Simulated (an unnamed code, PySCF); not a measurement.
# Timings for C5H4O3S: r²SCAN, CCSD(T) and more

C5H4O3S (SMILES O=C(O)c1coc(S)c1) has 13 atoms, and is taken here as neutral and with spin multiplicity 1. A run at the CCSD(T)/def2-SVP level (150 basis functions) took 60 s in the unnamed code, on 4 threads of an Arm Neoverse V1.

Neighbour distances include: C–S 1.76 Å, C–O 1.21 to 1.36 Å, C–C 1.37 to 1.47 Å, S–H 1.35 Å. Single points, computed with the unnamed code. Hardware for each run: 4 threads of an Arm Neoverse V1.
- MP2 (def2-TZVPP, 346 functions; 13 frozen orbitals): 14 s; energy −815.59791 hartree, correlation energy −1.64469 hartree
- CCSD(T) (def2-SVP, 150 functions; 13 frozen orbitals): 60 s; energy −814.73301 hartree, correlation energy −1.40534 hartree

No cost ratio is given, since the runs differ in settings.

Another geometry was used too. Neighbour distances include: C–S 1.75 Å, C–O 1.20 to 1.35 Å, C–C 1.36 to 1.46 Å, S–H 1.33 Å. NMR calculation, computed with PySCF 2.14.0 (with in-house routines). Settings: pcSseg-1 (180 functions); density fitting; PBE0. Result: mean C shielding 44.3 ppm, mean H shielding 25.51 ppm, HOMO–LUMO gap 5.39 eV.

Neighbour distances include: C–S 1.75 Å, C–O 1.20 to 1.35 Å, C–C 1.36 to 1.46 Å, S–H 1.33 Å. Single point, computed with the unnamed code. Settings: def2-SVP (150 functions); no search from other starts. r²SCAN-D4 took 2.7 s on 4 threads of an Arm Neoverse V1. Result: energy −816.11816 hartree.

The CCSD(T)/def2-SVP run was launched with `dft run input.yaml --threads 4 --pin off --max-ram 7830MiB --events-out events.jsonl --progress --plain --runs-dir runs`.

Times are wall-clock times, each measured once on a shared host, where other jobs can slow it. The unnamed code was a development build of December 2026, and later builds may differ in speed. Unless noted, its times include a search for a lower state from other starts. The results hold for the settings shown, and need not be converged.
